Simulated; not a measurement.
# The cost of calculations on GaBHOF

GaBHOF (SMILES [B][O][GaH][F]) has 5 atoms, and is taken here as neutral and with spin multiplicity 1. A run at the r²SCAN-D4/def2-SVP level (79 basis functions) needed 2.1 s, on 1 thread of an Arm Neoverse V1. Every run below took under ten seconds.

Neighbour distances: Ga–F 1.77 Å, Ga–O 1.83 Å, B–O 1.22 Å, Ga–H 1.58 Å. Single points, computed with an electronic-structure code. Hardware for each run: 1 thread of an Arm Neoverse V1.
- r²SCAN-D4 (def2-SVP, 79 functions; no search from other starts): 2.1 s; energy −2124.89029 hartree
- HF (STO-3G, 34 functions): 0.24 s; energy −2097.69017 hartree

No ratio is drawn from the two times, since the runs differ in settings.

The r²SCAN-D4/def2-SVP run was launched with `dft run input.yaml --threads 1 --pin off --max-ram 2610MiB --events-out events.jsonl --progress --plain --runs-dir runs`.

Times are wall-clock times, each measured once on a shared host, where other jobs can slow it. The program was a development build of December 2026, and later builds may differ in speed. Unless noted, its times include a search for a lower state from other starts. The results hold for the settings shown, and need not be converged.
